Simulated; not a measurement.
# What PBE and CCSD(T) cost for B2H4S

B2H4S has 7 atoms, and is taken here with a charge of +1 and with spin multiplicity 2. A run at the CCSD(T)/def2-TZVPP level (160 basis functions) finished in 57 s, on 2 threads of an Arm Neoverse V1.

Neighbour distances: B–S 1.80 Å, B–H 1.19 Å. Single points, run with an electronic-structure code. Settings: unrestricted. Hardware for each run: 2 threads of an Arm Neoverse V1.

| Method | Basis | Energy (hartree) | Correlation energy (hartree) | Wall time | Notes |
| --- | --- | --- | --- | --- | --- |
| PBE-D4 | def2-TZVPP (160 functions) | −449.67039 | – | 8.0 s |  |
| r²SCAN-D4 | def2-TZVPP (160 functions) | −449.86590 | – | 12 s |  |
| B3LYP-D4 | def2-TZVPP (160 functions) | −449.96652 | – | 9.5 s |  |
| PBE0-D4 | def2-TZVPP (160 functions) | −449.71276 | – | 9.0 s |  |
| ωB97M-V | def2-TZVPP (160 functions) | −449.86280 | – | 33 s |  |
| B2PLYP | def2-TZVPP (160 functions) | −449.73657 | – | 17 s | 7 frozen orbitals |
| MP2 | def2-QZVPP (304 functions) | −449.27899 | −0.35233 | 32 s | 7 frozen orbitals |
| CCSD(T) | def2-TZVPP (160 functions) | −449.30362 | −0.39086 | 57 s | 7 frozen orbitals |

No ratio to PBE-D4/def2-TZVPP is drawn for the higher levels, because of different settings or searches for a lower state.

The CCSD(T)/def2-TZVPP run was launched with `dft run in.yaml --threads 2 --pin off --events-out ev --progress --plain --max-ram 4352MiB`.

Each time is the wall time of a single run on a shared host, where other jobs can slow it. The times of the program are those of a development build of December 2026. Unless noted, its times include a search for a lower state from other starts. The results hold for the settings shown, and need not be converged.
